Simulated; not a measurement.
# How long does HSE06 take for RbHO?

The system is a crystal of composition RbHO. A run at the HSE06 level (12 atoms, 2×4×2 k mesh) finished in 72 s, on 8 threads of an Arm Neoverse N1.

Cell: 12 atoms, space group Pnma, edges of 6.503, 4.009 and 9.116 Å, angles of 90°, 19.80 Å³ per atom. Single points with forces, stress and bands on a path, run with an electronic-structure code. Settings: no spin polarisation. Each one ran with 8 threads of an Arm Neoverse N1.

| Method | Basis | k mesh | Gap (eV) | Pressure (GPa) | Largest force (eV/Å) | Wall time |
| --- | --- | --- | --- | --- | --- | --- |
| PBE | PAW, 420 eV | 4×6×4 | 2.74 | 1.3 | 0.378 | 11 s |
| r²SCAN | PAW, 500 eV | 4×6×4 | 3.23 | 0.0 | 0.004 | 13 s |
| HSE06 | PAW, 420 eV | 2×4×2 | 4.29 | 0.3 | 0.202 | 72 s |
| PBE0 | PAW, 420 eV | 2×4×2 | 5.04 | 0.2 | 0.204 | 76 s |

No ratio to PBE is drawn for r²SCAN, HSE06 or PBE0, since the runs differ in settings.

Starting cell: 12 atoms, space group Pnma, edges of 6.904, 4.108 and 9.118 Å, angles of 90°, 21.55 Å³ per atom. Relaxation of cell and atoms, run with an electronic-structure code. Settings: plane waves to 500 eV with PAW; a 4×6×4 k mesh; no spin polarisation. r²SCAN took 83 s on 8 threads of an Arm Neoverse N1. Result: relaxed volume 19.80 Å³/atom, gap 3.23 eV.

The HSE06 run was launched with `dft run input.yaml --threads 8 --pin off --max-ram 11059MiB --backend cpu --events-out ev --progress --plain --runs-dir out`.

Times are wall-clock times, each measured once on a shared host, where other jobs can slow it. The program was a development build of December 2026, and later builds may differ in speed. Gaps are read on the k mesh, which can miss the band edges. The results hold for the settings shown, and need not be converged.
